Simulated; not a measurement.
# What PBE and CCSD(T) cost for Rb2H2

Rb2H2 has 4 atoms, and is taken here as neutral and with spin multiplicity 3, which need not be its ground state. A run at the CCSD(T)/def2-TZVPP level (108 basis functions) needed 6.5 s, on 4 threads of an Intel Xeon at 2.8 GHz, building on an earlier run. Every run below took under ten seconds.

Neighbour distances: H–H 0.74 Å. No bond of normal length joins Rb, Rb and H2, which come within 4.97 Å. Single points, computed with an electronic-structure code. Settings: unrestricted; no search from other starts; core potential; started from an earlier run. Each one ran with 4 threads of an Intel Xeon at 2.8 GHz.

| Method | Basis | Energy (hartree) | Correlation energy (hartree) | Wall time | Notes |
| --- | --- | --- | --- | --- | --- |
| PBE-D4 | def2-TZVP (78 functions) | −49.33320 | – | 1.1 s |  |
| B97M-V | def2-TZVP (78 functions) | −49.37707 | – | 3.9 s |  |
| r²SCAN-D4 | def2-TZVP (78 functions) | −49.36375 | – | 1.7 s |  |
| HF | def2-TZVP (78 functions) | −48.73644 | – | 0.20 s |  |
| BHLYP-D4 | def2-TZVP (78 functions) | −49.25230 | – | 0.95 s |  |
| LC-ωPBE | def2-TZVP (78 functions) | −49.38977 | – | 1.2 s |  |
| ωB97X-V | def2-TZVP (78 functions) | −49.31439 | – | 3.6 s |  |
| MP2 | def2-TZVP (78 functions) | −48.90274 | −0.16629 | 0.30 s | no frozen orbitals |
| RPA@PBE | def2-TZVP (78 functions) | −49.04160 | −0.31055 | 1.1 s | no frozen orbitals |
| CCSD(T) | def2-TZVPP (108 functions) | −48.99284 | −0.25595 | 6.5 s | no frozen orbitals |

No ratio to PBE-D4/def2-TZVP is drawn for the higher levels, because of different settings or a start from an earlier run.

The CCSD(T)/def2-TZVPP run was launched with `dft run in.yaml --threads 4 --pin off --events-out ev --progress --plain --max-ram 3916MiB`.

Each time is the wall time of a single run on a shared host, where other jobs can slow it. The times of the program are those of a development build of December 2026. Results belong to these settings; their convergence is not shown here.
